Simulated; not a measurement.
# How long does r²SCAN take for C2H4ClSi?

C2H4ClSi (SMILES [CH2-]C[Si]Cl) has 8 atoms, and is taken here with a charge of −1 and with spin multiplicity 3, which need not be its ground state. A run at the r²SCAN-D4/def2-SVPD level (123 basis functions) needed 4.2 s, on 2 threads of an Arm Neoverse V2. Every run below took under ten seconds.

Neighbour distances: Si–Cl 2.50 Å, Si–C 2.06 Å, C–C 1.44 Å, C–H 1.08 to 1.09 Å. Single points, run with an electronic-structure code. Settings: unrestricted. Hardware for each run: 2 threads of an Arm Neoverse V2.
- r²SCAN-D4 (def2-SVPD, 123 functions; no search from other starts): 4.2 s; energy −827.91187 hartree
- HF (STO-3G, 32 functions): 0.16 s; energy −817.14634 hartree

No ratio is drawn from the two times, since the runs differ in settings.

The r²SCAN-D4/def2-SVPD run was launched with `dft run input.yaml --threads 2 --pin off --max-ram 4350MiB --events-out events.jsonl --progress --plain --runs-dir runs`.

Each time is the wall time of a single run on a shared host, where other jobs can slow it. The program was a development build of December 2026, and later builds may differ in speed. Unless noted, its times include a search for a lower state from other starts. Results belong to these settings; their convergence is not shown here.
